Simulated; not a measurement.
# How long does r²SCAN take for C2H2AlLiO?

C2H2AlLiO (SMILES [Li][O]C#[C][AlH2]) has 7 atoms, and is taken here as neutral and with spin multiplicity 1. A run at the r²SCAN-D4/def2-SVP level (79 basis functions) needed 1.9 s, on 2 threads of an Intel Xeon at 2.5 GHz (Skylake/Cascade Lake). Every run below took under ten seconds.

Neighbour distances include: Al–C 1.90 Å, C–O 1.26 Å, C–C 1.23 Å, Li–O 1.57 Å. Single points, computed with an electronic-structure code. Each one ran with 2 threads of an Intel Xeon at 2.5 GHz (Skylake/Cascade Lake).
- r²SCAN-D4 (def2-SVP, 79 functions; no search from other starts): 1.9 s; energy −402.26176 hartree, HOMO–LUMO gap 3.08 eV
- HF (STO-3G, 31 functions): 0.53 s; energy −396.12796 hartree

No cost ratio is given, since the runs differ in settings.

The r²SCAN-D4/def2-SVP run was launched with `dft run input.yaml --threads 2 --pin off --max-ram 4350MiB --events-out events.jsonl --progress --plain --runs-dir runs`.

Each time is the wall time of a single run on a shared host, where other jobs can slow it. The program was a development build of December 2026, and later builds may differ in speed. Unless noted, its times include a search for a lower state from other starts. The results hold for the settings shown, and need not be converged.
